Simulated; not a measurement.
# Timings for BeSi47C48H: PBE, HSE06 and more

The system is a supercell of composition BeSi47C48H. A run at the HSE06 level (97 atoms, 1×1×1 shifted k mesh) finished in 3.1 min, on 8 threads of an Intel Xeon 6975P-C (Granite Rapids), building on an earlier run.

Cell: 97 atoms, edges of 10.718, 10.718 and 10.129 Å, angles of 90°, 90° and 120°, 10.39 Å³ per atom. Single points with forces, computed with an electronic-structure code. Settings: spin-polarised; total moment held. Each one ran with 8 threads of an Intel Xeon 6975P-C (Granite Rapids).
- PBE (plane waves to 420 eV with PAW (an earlier set); 2×2×2 shifted mesh; started from an earlier run; also populations, field gradients and analysis of states): 45 s; gap 0.04 eV, largest force 0.138 eV/Å, net moment 1.00 μB
- r²SCAN (plane waves to 500 eV with PAW (an earlier set); 1×1×1 shifted mesh): 24 s; gap 0.22 eV, largest force 0.406 eV/Å, net moment 1.00 μB
- HSE06 (plane waves to 420 eV with PAW (an earlier set); 1×1×1 shifted mesh; started from an earlier run; also populations, field gradients and analysis of states): 3.1 min; largest force 0.377 eV/Å

No ratio to PBE is drawn for r²SCAN or HSE06, since the runs differ in settings. At one k point in this cell, the results of HSE06 may be off.

The HSE06 run was launched with `dft run input.yaml --threads 8 --pin off --max-ram 19783MiB --backend cpu --events-out ev --progress --plain --runs-dir out`.

Times are wall-clock times, each measured once on a shared host, where other jobs can slow it. The times of the program are those of a development build of December 2026. With spin, its times can include a search for a lower state. Gaps lie between the cell's highest filled and lowest empty level on the k mesh. The results hold for the settings shown, and need not be converged.
